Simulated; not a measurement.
# How long does r²SCAN take for ZnBSnSiH3?

ZnBSnSiH3 has 7 atoms, and is taken here as neutral and with spin multiplicity 1. A run at the r²SCAN-D4/def2-SVP level (104 basis functions) took 2.9 s, on 2 threads of an Arm Neoverse V2. Every run below took under ten seconds.

Neighbour distances include: Sn–Si 2.57 Å, Zn–Si 2.51 Å, B–Si 1.92 Å, Sn–H 1.88 Å. Single points, run with an electronic-structure code. Hardware for each run: 2 threads of an Arm Neoverse V2.

| Method | Basis | Energy (hartree) | HOMO–LUMO gap (eV) | Wall time | Notes |
| --- | --- | --- | --- | --- | --- |
| r²SCAN-D4 | def2-SVP (104 functions) | −2309.40994 | 1.79 | 2.9 s | no search from other starts; core potential |
| HF | STO-3G (62 functions) | −8032.14599 | – | 5.1 s |  |

No cost ratio is given, since the runs differ in settings.

The r²SCAN-D4/def2-SVP run was launched with `dft run input.yaml --threads 2 --pin off --max-ram 4350MiB --events-out events.jsonl --progress --plain --runs-dir runs`.

Each time is the wall time of a single run on a shared host, where other jobs can slow it. The times of the program are those of a development build of December 2026. Unless noted, its times include a search for a lower state from other starts. The results hold for the settings shown, and need not be converged.
